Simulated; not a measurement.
# What PBE and CCSD(T) cost for C2H6BClO

C2H6BClO (SMILES CCB(O)Cl) has 11 atoms, and is taken here as neutral and with spin multiplicity 3, which need not be its ground state. A run at the CCSD(T)/def2-SVP level (104 basis functions) finished in 5.4 min, on 1 thread of an Arm Neoverse V1. Every run below took under ten minutes.

Neighbour distances include: B–Cl 1.77 Å, B–O 1.35 Å, C–C 1.52 Å, B–C 1.57 Å. Single points, computed with an electronic-structure code. Settings: def2-SVP (104 functions); unrestricted. Each run used 1 thread of an Arm Neoverse V1.

| Method | Energy (hartree) | Correlation energy (hartree) | Wall time | Notes |
| --- | --- | --- | --- | --- |
| PBE | −639.26958 | – | 31 s |  |
| revPBE | −639.55053 | – | 28 s |  |
| r²SCAN | −639.55570 | – | 51 s |  |
| HF | −637.83522 | – | 19 s |  |
| B3LYP | −639.69975 | – | 48 s |  |
| CAM-B3LYP | −639.59155 | – | 57 s |  |
| PBE0 | −639.31873 | – | 47 s |  |
| MP2 | −638.51772 | −0.68250 | 26 s | 9 frozen orbitals |
| CCSD(T) | −638.59919 | −0.76397 | 5.4 min | 9 frozen orbitals |

No ratio to PBE is drawn for the higher levels, because of different settings or searches for a lower state. MP2 gives 89 % of the correlation energy of CCSD(T). The T1 diagnostic reaches 0.045, so coupled cluster is less dependable here than usual.

The CCSD(T) run was launched with `dft run input.yaml --threads 1 --pin off --max-ram 2610MiB --events-out events.jsonl --progress --plain --runs-dir runs`.

Each time is the wall time of a single run on a host shared with other jobs, which makes it rough. The times of the program are those of a development build of December 2026. Unless noted, its times include a search for a lower state from other starts. The results hold for the settings shown, and need not be converged.
